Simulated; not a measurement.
# How long does CCSD(T) take for C3H12InN3?

C3H12InN3 (SMILES C[NH][In]([NH]C)[NH]C) has 19 atoms, and is taken here as neutral and with spin multiplicity 1. A run at the CCSD(T)/def2-TZVPP level (404 basis functions) took 34 s, on one NVIDIA H100 GPU and 2 threads of an AMD EPYC 7R13 (Zen 3). Every run below took under a minute.

Neighbour distances: In–N 2.02 Å, C–N 1.45 Å, N–H 1.01 Å, C–H 1.09 to 1.10 Å. Single points, run with an electronic-structure code. Settings: core potential. Hardware for each run: one NVIDIA H100 GPU and 2 threads of an AMD EPYC 7R13 (Zen 3).

| Method | Basis | Energy (hartree) | Correlation energy (hartree) | HOMO–LUMO gap (eV) | Dipole (D) | Wall time | Notes |
| --- | --- | --- | --- | --- | --- | --- | --- |
| BLYP-D4 | def2-TZVPP (404 functions) | −475.88751 | – | 3.15 | – | 2.3 s |  |
| revPBE-D4 | def2-TZVPP (404 functions) | −476.03130 | – | 3.28 | – | 2.4 s |  |
| B97M-V | def2-TZVPP (404 functions) | −476.00101 | – | 3.57 | – | 3.6 s |  |
| r²SCAN-D4 | def2-TZVPP (404 functions) | −475.93479 | – | 3.69 | 1.50 | 3.2 s | also forces |
| HSE06-D4 | def2-TZVPP (404 functions) | −475.68260 | – | 4.60 | – | 2.6 s |  |
| PBE0-D4 | def2-TZVPP (404 functions) | −475.70087 | – | 5.37 | – | 2.3 s |  |
| r²SCAN0-D4 | def2-TZVPP (404 functions) | −475.86784 | – | 5.68 | – | 2.8 s |  |
| B2PLYP | def2-TZVPP (404 functions) | −475.57135 | – | – | – | 4.9 s | 10 frozen orbitals |
| MP2 | def2-QZVPP (784 functions) | −474.98703 | −1.73403 | – | – | 9.5 s | 10 frozen orbitals |
| RPA@PBE | def2-TZVPP (404 functions) | −475.47451 | −2.32477 | – | – | 6.5 s | 10 frozen orbitals |
| CCSD(T) | def2-TZVPP (404 functions) | −474.80573 | −1.56892 | – | – | 34 s | 10 frozen orbitals |

No ratio to BLYP-D4/def2-TZVPP is drawn for the higher levels, because of different settings or a GPU on a shared host.

The CCSD(T)/def2-TZVPP run was launched with `dft run in.yaml --threads 2 --pin off --events-out ev --progress --plain --max-ram 22528MiB --backend cuda --devices 0, --max-vram 18GiB`.

Each time is the wall time of a single run on a host shared with other jobs, which makes it rough. Other jobs may have used the GPU too. The times of the program are those of a development build of December 2026. Unless noted, its times include a search for a lower state from other starts. The results hold for the settings shown, and need not be converged.
